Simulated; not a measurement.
# Timings for CoSi216: PBE and HSE06

The system is a supercell of composition CoSi216 with a charge of +1 per cell. A run at the HSE06 level (217 atoms, 1×1×1 shifted k mesh) finished in 13 min, on one NVIDIA GB300 GPU and 8 threads of an Arm Neoverse V2.

Cell: 217 atoms, edges of 16.298 Å, angles of 90°, 19.95 Å³ per atom. Single point with forces, populations and analysis of states, run with an electronic-structure code. Settings: plane waves to 420 eV with PAW; a 1×1×1 shifted k mesh; spin-polarised; symmetry off. HSE06 took 13 min on one NVIDIA GB300 GPU and 8 threads of an Arm Neoverse V2. Result: largest force 0.332 eV/Å.

At one k point in this cell, the results of HSE06 may be off.

Another structure of this composition, at the start: 217 atoms, edges of 16.409 Å, angles of 90°, 20.36 Å³ per atom. Relaxation of the atoms, run with an electronic-structure code. Settings: plane waves to 420 eV with PAW (an earlier set); a 1×1×1 k mesh; no spin polarisation. PBE took 9.7 min on 8 threads of an Intel Xeon Platinum 8259CL (Cascade Lake). Result: gap 0.10 eV.

The HSE06 run was launched with `dft run in.yaml --threads 8 --pin off --max-ram 118750MiB --runs-dir r --events-out ev --progress --plain --backend cuda --devices 0,`.

Times are wall-clock times, each measured once on a host shared with other jobs, which makes it rough. Other jobs may have used the GPU too. The program was a development build of December 2026, and later builds may differ in speed. With spin, its times can include a search for a lower state. Gaps lie between the cell's highest filled and lowest empty level on the k mesh. The results hold for the settings shown, and need not be converged.
